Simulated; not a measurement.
Timings for CH4FGe: LDA, CCSD(T) and more

CH4FGe (SMILES [CH3][GeH][F]) has 7 atoms, and is taken here as neutral and with spin multiplicity 2. A run at the CCSD(T)/def2-TZVPP level (166 basis functions) took 53 s, on 4 threads of an Intel Xeon Platinum 8581C (Emerald Rapids). Every run below took under a minute.

Neighbour distances: Ge–F 1.75 Å, Ge–C 1.95 Å, Ge–H 1.56 Å, C–H 1.09 Å. Single points, run with an electronic-structure code. Settings: unrestricted. Each run used 4 threads of an Intel Xeon Platinum 8581C (Emerald Rapids).

Method      Basis                       Energy (hartree)  Correlation energy (hartree)  Dipole (D)  Wall time  Notes
LDA         def2-TZVPP (166 functions)  −2213.22617       –                             –           0.70 s
BLYP-D4     def2-TZVPP (166 functions)  −2217.45245       –                             –           1.1 s
B97M-V      def2-TZVPP (166 functions)  −2216.99426       –                             –           3.5 s
r²SCAN-D4   def2-TZVPP (166 functions)  −2217.34602       –                             2.37        2.4 s      also forces
HSE06-D4    def2-TZVPP (166 functions)  −2217.00742       –                             –           1.8 s
PBE0-D4     def2-TZVPP (166 functions)  −2217.01370       –                             –           1.5 s
r²SCANh-D4  def2-TZVPP (166 functions)  −2217.33105       –                             –           2.5 s
PBE-QIDH    def2-TZVPP (166 functions)  −2216.66568       –                             –           2.2 s      11 frozen orbitals
MP2         def2-QZVPP (323 functions)  −2216.08744       −0.96343                      –           8.0 s      11 frozen orbitals
RPA@PBE     def2-TZVPP (166 functions)  −2216.08191       −1.06212                      –           2.2 s      11 frozen orbitals
CCSD(T)     def2-TZVPP (166 functions)  −2215.78140       −0.70666                      –           53 s       11 frozen orbitals

No ratio to LDA/def2-TZVPP is drawn for the higher levels, because of different settings or searches for a lower state.

The CCSD(T)/def2-TZVPP run was launched with:
    dft run in.yaml --threads 4 --pin off --events-out ev --progress --plain --max-ram 10444MiB

Each time is the wall time of a single run on a shared host, where other jobs can slow it. The program was a development build of December 2026, and later builds may differ in speed. Unless noted, its times include a search for a lower state from other starts. The results hold for the settings shown, and need not be converged.
